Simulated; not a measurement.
The cost of calculations on C3H12BNO3

C3H12BNO3 has 20 atoms, and is taken here as neutral and with spin multiplicity 1. A run at the CCSD(T)/def2-TZVPP level needed 21 s, on one NVIDIA H100 GPU and 2 threads of an AMD EPYC 7R13 (Zen 3).

Neighbour distances include: C–O 1.39 Å, B–O 1.42 Å, B–N 1.72 Å, N–H 1.02 Å. Single points, computed with an electronic-structure code. Settings: def2-TZVPP.

Method     Energy (hartree)  Dipole (D)  Wall time  Hardware                                            Notes
LDA        −423.63390        3.87        1.7 s      8 threads, Intel Xeon 6975P-C (Granite Rapids)      also forces
PBE-D4     −426.60415        3.88        2.5 s      8 threads, Intel Xeon 6975P-C (Granite Rapids)      also forces
B97M-V     −427.04844        3.92        6.7 s      8 threads, Intel Xeon 6975P-C (Granite Rapids)      also forces
r²SCAN-D4  −426.88358        3.93        3.6 s      8 threads, Intel Xeon 6975P-C (Granite Rapids)      also forces
B3LYP-D4   −427.15158        3.89        5.4 s      8 threads, Intel Xeon 6975P-C (Granite Rapids)      also forces
PBE0-D4    −426.63589        3.92        5.1 s      8 threads, Intel Xeon 6975P-C (Granite Rapids)      also forces
ωB97M-V    −426.94168        3.89        8.8 s      8 threads, Intel Xeon 6975P-C (Granite Rapids)      also forces
PBE-QIDH   −426.57166        –           6.2 s      8 threads, Intel Xeon 6975P-C (Granite Rapids)
MP2        −426.18245        –           5.7 s      8 threads, Intel Xeon 6975P-C (Granite Rapids)
CCSD(T)    −426.29888        –           21 s       1 × NVIDIA H100 + 2 threads, AMD EPYC 7R13 (Zen 3)

With matching settings and hardware, r²SCAN-D4 took about 1.5 times as long as PBE-D4, and ωB97M-V about 3.6 times. No ratio to PBE-D4 is drawn for PBE-QIDH, MP2 or CCSD(T), since the runs differ in hardware or settings.

The MP2 run was launched with:
    dft run input.yaml --threads 8 --pin off --max-ram 18432MiB --backend cpu --events-out ev --progress --plain --runs-dir out

Each time is the wall time of a single run on a host shared with other jobs, which makes it rough. Other jobs may have used the GPU too. The program was a development build of December 2026, and later builds may differ in speed. Unless noted, its times include a search for a lower state from other starts. Results belong to these settings; their convergence is not shown here.
